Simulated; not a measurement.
# What PBE and PBE0 cost for C3H6N2O

C3H6N2O (SMILES C=C=NC(N)O) has 12 atoms, and is taken here as neutral and with spin multiplicity 1. A geometry optimisation at the PBE0-D4/def2-SVP level (114 basis functions) took 57 s, on 2 threads of an Intel Xeon 6975P-C (Granite Rapids).

Neighbour distances at the start include: C–O 1.44 Å, C–N 1.16 to 1.44 Å, C–C 1.29 Å, O–H 0.97 Å. Geometry optimisations, computed with an electronic-structure code. Settings: def2-SVP (114 functions).

| Method | Energy (hartree) | Dipole (D) | Wall time | Hardware |
| --- | --- | --- | --- | --- |
| PBE-D4 | −302.02814 | 2.21 | 62 s | 2 threads, Intel Xeon Platinum 8488C (Sapphire Rapids) |
| PBE0-D4 | −302.03816 | 2.25 | 57 s | 2 threads, Intel Xeon 6975P-C (Granite Rapids) |

No cost ratio is given, since the runs differ in hardware.

The PBE0-D4 run was launched with `dft run input.yaml --threads 2 --pin off --max-ram 3072MiB --backend cpu --events-out ev --progress --plain --runs-dir out`.

Each time is the wall time of a single run on a shared host, where other jobs can slow it. The times of the program are those of a development build of December 2026. Unless noted, its times include a search for a lower state from other starts. The results hold for the settings shown, and need not be converged.
